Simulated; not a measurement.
# Hf2Cd: results and run times by method

The system is a crystal of composition Hf2Cd. A relaxation of cell and atoms at the r²SCAN level (3 atoms, 12×12×12 k mesh) finished in 2.0 min, on 2 threads of an Intel Xeon Platinum 8375C (Ice Lake).

Starting cell: 3 atoms, space group I4/mmm, edges of 7.216 Å, angles of 155.5°, 155.5° and 34.9°, 21.52 Å³ per atom. Relaxations of cell and atoms, computed with an electronic-structure code. Settings: no spin polarisation.

| Method | Basis | k mesh | Relaxed volume (Å³/atom) | Gap (eV) | Wall time | Hardware |
| --- | --- | --- | --- | --- | --- | --- |
| LDA | PAW, 420 eV | 12×12×12 | 20.15 | none | 59 s | 2 threads, Intel Xeon Platinum 8375C (Ice Lake) |
| BLYP | PAW, 420 eV | 12×12×12 | 23.01 | none | 73 s | 2 threads, Intel Xeon Platinum 8375C (Ice Lake) |
| r²SCAN | PAW, 500 eV | 12×12×12 | 21.62 | none | 2.0 min | 2 threads, Intel Xeon Platinum 8375C (Ice Lake) |
| r²SCAN | PAW, 500 eV | 22×22×22 | 21.59 | none | 5.0 min | 4 threads, Arm Neoverse V1 |

No ratio to LDA is drawn for r²SCAN (12×12×12 mesh) or r²SCAN (22×22×22 mesh), since the runs differ in hardware or settings.

The r²SCAN (12×12×12 mesh) run was launched with `dft run input.yaml --threads 2 --pin off --max-ram 5632MiB --backend cpu --events-out ev --progress --plain --runs-dir out`.

Each time is the wall time of a single run on a host shared with other jobs, which makes it rough. The times of the program are those of a development build of December 2026. The results hold for the settings shown, and need not be converged.
